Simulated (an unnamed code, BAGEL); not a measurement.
# How long does RPA@PBE0 take for C2H7BO?

C2H7BO has 11 atoms, and is taken here with a charge of +1 and with spin multiplicity 2. A run at the RPA@PBE0/cc-pVTZ-DK level (218 basis functions) needed 42 s in the unnamed code, on 2 threads of an Intel Xeon 6975P-C (Granite Rapids). Every run below took under a minute.

Neighbour distances include: C–O 1.41 Å, C–C 1.52 Å, B–C 1.55 Å, O–H 0.96 Å. Single point, run with the unnamed code. Settings: cc-pVTZ-DK (218 functions); restricted open-shell. RPA@PBE0 (4 frozen orbitals) took 42 s on 2 threads of an Intel Xeon 6975P-C (Granite Rapids). Result: energy −180.13627 hartree, correlation energy −1.05771 hartree.

Neighbour distances include: C–O 1.41 Å, C–C 1.52 Å, B–C 1.55 Å, O–H 0.96 Å. Single point, computed with BAGEL 1.2.2. Settings: 6-31G* (70 functions); unrestricted; density fitting with qzvpp-jkfit. HF took 2.5 s on 1 thread of an Intel Xeon 6975P-C (Granite Rapids). Result: energy −178.97538 hartree.

The RPA@PBE0/cc-pVTZ-DK run was launched with `dft run in.yaml --threads 2 --pin off --events-out ev --progress --plain --max-ram 4352MiB`.

Each time is the wall time of a single run on a host shared with other jobs, which makes it rough. The times of the unnamed code are those of a development build of December 2026. Unless noted, its times include a search for a lower state from other starts. The results hold for the settings shown, and need not be converged.
